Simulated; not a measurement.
# CH2AlClI at 2 levels of theory: results, times and hardware

CH2AlClI (SMILES [Cl][AlH-]1[CH-][I+]1) has 6 atoms, and is taken here with a charge of −1 and with spin multiplicity 1. A run at the r²SCAN-D4/def2-SVPD level (122 basis functions) took 2.6 s, on 2 threads of an Arm Neoverse V1. Every run below took under ten seconds.

Neighbour distances include: Al–I 2.97 Å, C–I 2.27 Å, Al–Cl 2.12 Å, Al–C 1.92 Å. Single points, run with an electronic-structure code. Hardware for each run: 2 threads of an Arm Neoverse V1.

| Method | Basis | Energy (hartree) | Wall time | Notes |
| --- | --- | --- | --- | --- |
| r²SCAN-D4 | def2-SVPD (122 functions) | −1039.50344 | 2.6 s | no search from other starts; core potential |
| HF | STO-3G (52 functions) | −7582.76452 | 0.38 s |  |

No ratio is drawn from the two times, since the runs differ in settings.

The r²SCAN-D4/def2-SVPD run was launched with `dft run input.yaml --threads 2 --pin off --max-ram 4350MiB --events-out events.jsonl --progress --plain --runs-dir runs`.

Times are wall-clock times, each measured once on a host shared with other jobs, which makes it rough. The program was a development build of December 2026, and later builds may differ in speed. Unless noted, its times include a search for a lower state from other starts. The results hold for the settings shown, and need not be converged.
